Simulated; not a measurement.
# C6H16FeN6: results and run times by method

C6H16FeN6 has 29 atoms, and is taken here with a charge of +1 and with spin multiplicity 2. A run at the PBE0-D4/def2-TZVP level (513 basis functions) took 15 s, on one NVIDIA H100 GPU and 2 threads of an AMD EPYC 7R13 (Zen 3). Every run below took under a minute.

Neighbour distances include: Fe–N 2.03 Å, Fe–C 1.92 Å, C–N 1.18 to 1.47 Å, C–C 1.52 Å. Single points, computed with an electronic-structure code. Settings: def2-TZVP (513 functions); unrestricted; no search from other starts; density fitting. Each run used one NVIDIA H100 GPU and 2 threads of an AMD EPYC 7R13 (Zen 3).
- LDA (started from an earlier run): 6.5 s; energy −1823.29183 hartree
- PBE-D4 (started from an earlier run): 10 s; energy −1829.68399 hartree
- r²SCAN-D4 (started from an earlier run): 9.0 s; energy −1830.25485 hartree
- LC-ωPBE (started from an earlier run): 11 s; energy −1830.00402 hartree
- PBE0-D4: 15 s; energy −1829.69313 hartree
- r²SCANh-D4 (started from an earlier run): 12 s; energy −1830.19488 hartree

No ratio to PBE-D4 is drawn for the higher levels, because of different settings or a start from an earlier run.

The PBE0-D4 run was launched with `dft run in.yaml --threads 2 --pin off --events-out ev --progress --plain --max-ram 22528MiB --backend cuda --devices 0, --max-vram 18GiB`.

Times are wall-clock times, each measured once on a shared host, where other jobs can slow it. Other jobs may have used the GPU too. The program was a development build of December 2026, and later builds may differ in speed. The results hold for the settings shown, and need not be converged.
